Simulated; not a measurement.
Timings for C3H3Si: PBE, CCSD(T) and more

C3H3Si has 7 atoms, and is taken here with a charge of −1 and with spin multiplicity 1. A run at the CCSD(T)/def2-TZVPPD level (210 basis functions) needed 25 s, on 2 threads of an Intel Xeon 6975P-C (Granite Rapids). Every run below took under a minute.

Neighbour distances: Si–C 1.69 to 1.86 Å, C–C 1.35 Å, C–H 1.09 to 1.10 Å. Single points, computed with an electronic-structure code. Settings: def2-TZVPPD (210 functions). Each run used 2 threads of an Intel Xeon 6975P-C (Granite Rapids).

Method     Energy (hartree)  Correlation energy (hartree)  HOMO–LUMO gap (eV)  Wall time  Notes
PBE-D4     −405.21856        –                             –                   1.4 s
r²SCAN-D4  −405.41311        –                             –                   2.2 s
B3LYP-D4   −405.54141        –                             –                   1.9 s
PBE0-D4    −405.24443        –                             3.73                1.8 s
ωB97M-V    −405.43764        –                             –                   5.0 s
CCSD(T)    −404.80368        −0.67144                      –                   25 s       8 frozen orbitals

On like hardware and at like settings, r²SCAN-D4 took about 1.6 times as long as PBE-D4, ωB97M-V about 3.6 times and CCSD(T) about 18 times.

The CCSD(T) run was launched with:
    dft run in.yaml --threads 2 --pin off --events-out ev --progress --plain --max-ram 4352MiB

Times are wall-clock times, each measured once on a shared host, where other jobs can slow it. The times of the program are those of a development build of December 2026. Unless noted, its times include a search for a lower state from other starts. Results belong to these settings; their convergence is not shown here.
